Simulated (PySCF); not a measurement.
C3H9HfO at 4 levels of theory: results, times and hardware

C3H9HfO has 14 atoms, and is taken here with a charge of −1 and with spin multiplicity 1. A run at the B3LYP level (133 basis functions) needed 6.2 s in PySCF, on 4 threads of an Intel Xeon Platinum 8559C (Emerald Rapids), building on an earlier run. Every run below took under a minute.

Neighbour distances: Hf–O 1.82 Å, Hf–C 2.33 Å, C–H 1.11 to 1.12 Å. Single points with forces, computed with PySCF 2.14.0. Settings: Hf def2-SVP with ECP60, O def2-SVP, C def2-SVP, H def2-SVP (133 functions); density fitting; started from an earlier run. Each one ran with 4 threads of an Intel Xeon Platinum 8559C (Emerald Rapids).

Method  Energy (hartree)  HOMO–LUMO gap (eV)  Wall time
PBE     −242.68981        4.55                6.7 s
r²SCAN  −242.82830        5.22                10 s
B3LYP   −242.94959        6.02                6.2 s
ωB97X   −242.88148        10.59               7.6 s

No ratio to PBE is drawn for r²SCAN, B3LYP or ωB97X, because of a start from an earlier run.

The B3LYP run was launched with:
    OMP_NUM_THREADS=4 python run.py

Each time is the wall time of a single run on a shared host, where other jobs can slow it. The results hold for the settings shown, and need not be converged.
